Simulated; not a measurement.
# The cost of calculations on GeH3I

GeH3I has 5 atoms, and is taken here as neutral and with spin multiplicity 3, which need not be its ground state. A run at the PBE0-D4/def2-TZVP level (116 basis functions) needed 4.8 s, on 4 threads of an Intel Xeon at 2.7 GHz. Every run below took under ten seconds.

Neighbour distances: Ge–I 2.51 Å, Ge–H 1.53 Å. Single points, computed with an electronic-structure code. Settings: def2-TZVP (116 functions); unrestricted; no search from other starts; core potential. Each run used 4 threads of an Intel Xeon at 2.7 GHz.

| Method | Energy (hartree) | Wall time | Notes |
| --- | --- | --- | --- |
| PBE-D4 | −2376.03684 | 6.5 s | started from an earlier run |
| r²SCAN-D4 | −2376.47263 | 7.5 s | started from an earlier run |
| PBE0-D4 | −2376.11566 | 4.8 s |  |

No ratio to PBE-D4 is drawn for r²SCAN-D4 or PBE0-D4, because of different settings or a start from an earlier run.

The PBE0-D4 run was launched with `dft run in.yaml --threads 4 --pin off --events-out ev --progress --plain --max-ram 3916MiB`.

Each time is the wall time of a single run on a shared host, where other jobs can slow it. The program was a development build of December 2026, and later builds may differ in speed. Results belong to these settings; their convergence is not shown here.
